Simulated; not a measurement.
# SiO2 at 13 levels of theory: results, times and hardware

SiO2 has 3 atoms, and is taken here as neutral and with spin multiplicity 5, which need not be its ground state. A run at the CCSDT(Q)/cc-pVTZ level (94 basis functions) needed 81 s, on one NVIDIA H100 GPU and 2 threads of an AMD EPYC 7R13 (Zen 3).

Neighbour distances: Si–O 1.71 Å, O–O 1.34 Å. Single points, computed with an electronic-structure code. Settings: unrestricted.

| Method | Basis | Energy (hartree) | Correlation energy (hartree) | Wall time | Hardware | Notes |
| --- | --- | --- | --- | --- | --- | --- |
| BLYP | cc-pVDZ (46 functions) | −439.65857 | – | 3.5 s | 1 thread, Arm Neoverse V1 |  |
| PBE | cc-pVDZ (46 functions) | −439.37585 | – | 4.0 s | 1 thread, Arm Neoverse V1 |  |
| B97M-V | cc-pVDZ (46 functions) | −439.53455 | – | 7.0 s | 1 thread, Arm Neoverse V1 |  |
| r²SCAN | cc-pVDZ (46 functions) | −439.56887 | – | 11 s | 1 thread, Arm Neoverse V1 |  |
| HF | cc-pVDZ (46 functions) | −438.41785 | – | 1.9 s | 1 thread, Arm Neoverse V1 |  |
| B3LYP | cc-pVDZ (46 functions) | −439.66908 | – | 1.6 s | 1 thread, Arm Neoverse V1 |  |
| PBE0 | cc-pVDZ (46 functions) | −439.37703 | – | 2.0 s | 1 thread, Arm Neoverse V1 |  |
| ωB97M-V | cc-pVDZ (46 functions) | −439.58150 | – | 11 s | 1 thread, Arm Neoverse V1 |  |
| B2PLYP | cc-pVDZ (46 functions) | −439.39915 | – | 3.9 s | 1 thread, Arm Neoverse V1 | 7 frozen orbitals |
| MP2 | cc-pVDZ (46 functions) | −438.78606 | −0.36821 | 2.1 s | 1 thread, Arm Neoverse V1 | 7 frozen orbitals |
| RPA@PBE | cc-pVDZ (46 functions) | −439.01382 | −0.67643 | 4.8 s | 1 thread, Arm Neoverse V1 | 7 frozen orbitals |
| CCSD(T) | cc-pVDZ (46 functions) | −438.83045 | −0.41260 | 12 s | 1 thread, Arm Neoverse V1 | 7 frozen orbitals |
| CCSD(T) | def2-QZVPP (184 functions) | −439.05969 | −0.55763 | 3.0 min | 4 threads, Arm Neoverse V1 | 7 frozen orbitals |
| CCSDT(Q) | cc-pVTZ (94 functions) | −439.01241 | −0.52996 | 81 s | 1 × NVIDIA H100 + 2 threads, AMD EPYC 7R13 (Zen 3) | 7 frozen orbitals |

No ratio to PBE/cc-pVDZ is drawn for the higher levels, because of different hardware or settings or searches for a lower state. MP2/cc-pVDZ gives 89 % of the correlation energy of CCSD(T)/cc-pVDZ. The T1 diagnostic reaches 0.093, so coupled cluster is less dependable here than usual.

The CCSDT(Q)/cc-pVTZ run was launched with `dft run in.yaml --threads 2 --pin off --events-out ev --progress --plain --max-ram 16896MiB --backend cuda --devices 0, --max-vram 18GiB`.

Each time is the wall time of a single run on a shared host, where other jobs can slow it. Other jobs may have used the GPU too. The times of the program are those of a development build of December 2026. Unless noted, its times include a search for a lower state from other starts. Results belong to these settings; their convergence is not shown here.
